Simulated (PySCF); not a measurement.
# BHSBrCl: results and run times by method

The system is BHSBrCl in a periodic box. A run at the G₀W₀@PBE0 level (5 atoms, 1×1×1 k mesh) took 26 s in PySCF, on 2 threads of an Intel Xeon at 2.7 GHz, building on an earlier run. Every run below took under a minute.

Cell: 5 atoms, edges of 11.000, 13.000 and 12.000 Å, angles of 90°. Single points, computed with PySCF 2.14.0. Settings: Gaussian basis def2-svp (all-electron); a 1×1×1 k mesh; no spin polarisation; integrals read from an earlier run. Each one ran with 2 threads of an Intel Xeon at 2.7 GHz.
- RPA@PBE (20 frozen bands; time includes a second solve with a finite-size correction): 36 s; correlation energy −4.806 eV/atom
- G₀W₀@PBE0 (20 frozen bands): 26 s; gap 10.44 eV

No ratio is drawn from the two times, because of a start from an earlier run. The 10.44 eV of G₀W₀@PBE0 is a quasiparticle gap; its starting point has 6.86 eV.

The G₀W₀@PBE0 run was launched with `OMP_NUM_THREADS=2 python -u run.py > log`.

Times are wall-clock times, each measured once on a shared host, where other jobs can slow it. Gaps lie between the cell's highest filled and lowest empty level on the k mesh. Results belong to these settings; their convergence is not shown here.
